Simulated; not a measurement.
# The cost of calculations on Ga3As3

Ga3As3 has 6 atoms, and is taken here as neutral and with spin multiplicity 1. A run at the PBE0-D4/def2-TZVP level (288 basis functions) needed 15 s, on 4 threads of an Arm Neoverse V2. Every run below took under a minute.

Neighbour distances: As–As 2.42 to 2.54 Å, Ga–As 2.52 to 2.78 Å, Ga–Ga 2.59 Å. Single points, run with an electronic-structure code. Settings: def2-TZVP (288 functions); no search from other starts. Each one ran with 4 threads of an Arm Neoverse V2.

| Method | Energy (hartree) | HOMO–LUMO gap (eV) | Wall time | Notes |
| --- | --- | --- | --- | --- |
| PBE-D4 | −12480.50947 | 1.16 | 6.0 s | started from an earlier run |
| r²SCAN-D4 | −12482.28958 | 1.32 | 15 s | started from an earlier run |
| PBE0-D4 | −12480.79394 | 2.44 | 15 s |  |

No ratio to PBE-D4 is drawn for r²SCAN-D4 or PBE0-D4, because of different settings or a start from an earlier run.

The PBE0-D4 run was launched with `dft run in.yaml --threads 4 --pin off --events-out ev --progress --plain --max-ram 4787MiB`.

Times are wall-clock times, each measured once on a shared host, where other jobs can slow it. The times of the program are those of a development build of December 2026. Results belong to these settings; their convergence is not shown here.
